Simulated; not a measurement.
# Ta3Se12: results and run times by method

Ta3Se12 has 15 atoms, and is taken here with a charge of +1 and with spin multiplicity 3, which need not be its ground state. A run at the PBE0-D4/def2-SVP level (480 basis functions) needed 18 s, on one NVIDIA H100 GPU and 2 threads of an AMD EPYC 7R13 (Zen 3). Every run below took under a minute.

Neighbour distances: Ta–Ta 3.45 to 3.77 Å, Ta–Se 2.30 to 3.37 Å, Se–Se 2.34 to 2.86 Å. Single points, computed with an electronic-structure code. Settings: def2-SVP (480 functions); unrestricted; no search from other starts; density fitting; core potential. Hardware for each run: one NVIDIA H100 GPU and 2 threads of an AMD EPYC 7R13 (Zen 3).
- PBE-D4 (started from an earlier run): 14 s; energy −28982.51361 hartree
- r²SCAN-D4 (started from an earlier run): 24 s; energy −28986.68048 hartree
- PBE0-D4: 18 s; energy −28983.20883 hartree

No ratio to PBE-D4 is drawn for r²SCAN-D4 or PBE0-D4, because of different settings or a start from an earlier run.

The PBE0-D4 run was launched with `dft run in.yaml --threads 2 --pin off --events-out ev --progress --plain --max-ram 32768MiB --backend cuda --devices 0, --max-vram 18GiB`.

Each time is the wall time of a single run on a host shared with other jobs, which makes it rough. Other jobs may have used the GPU too. The program was a development build of December 2026, and later builds may differ in speed. The results hold for the settings shown, and need not be converged.
